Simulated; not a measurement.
# The cost of calculations on BaPtSi

The system is a crystal of composition BaPtSi. A relaxation of cell and atoms at the r²SCAN level (6 atoms, 4×4×2 k mesh) needed 3.8 min, on 1 thread of a virtual AMD Turin (Zen 5). Every run below took under five minutes.

Starting cell: 6 atoms, space group P4/nmm, edges of 4.339, 4.339 and 7.636 Å, angles of 90°, 23.96 Å³ per atom. Relaxations of cell and atoms, computed with an electronic-structure code. Settings: a 4×4×2 k mesh; no spin polarisation.
- PBE (plane waves to 420 eV with PAW): 89 s on 1 thread of an Arm Neoverse V1; relaxed volume 26.06 Å³/atom, no gap
- r²SCAN (plane waves to 500 eV with PAW): 3.8 min on 1 thread of a virtual AMD Turin (Zen 5); relaxed volume 25.84 Å³/atom, no gap

No ratio is drawn from the two times, since the runs differ in hardware and settings.

The r²SCAN run was launched with `dft run input.yaml --threads 1 --pin off --max-ram 3072MiB --backend cpu --events-out ev --progress --plain --runs-dir out`.

Each time is the wall time of a single run on a shared host, where other jobs can slow it. The times of the program are those of a development build of December 2026. Results belong to these settings; their convergence is not shown here.
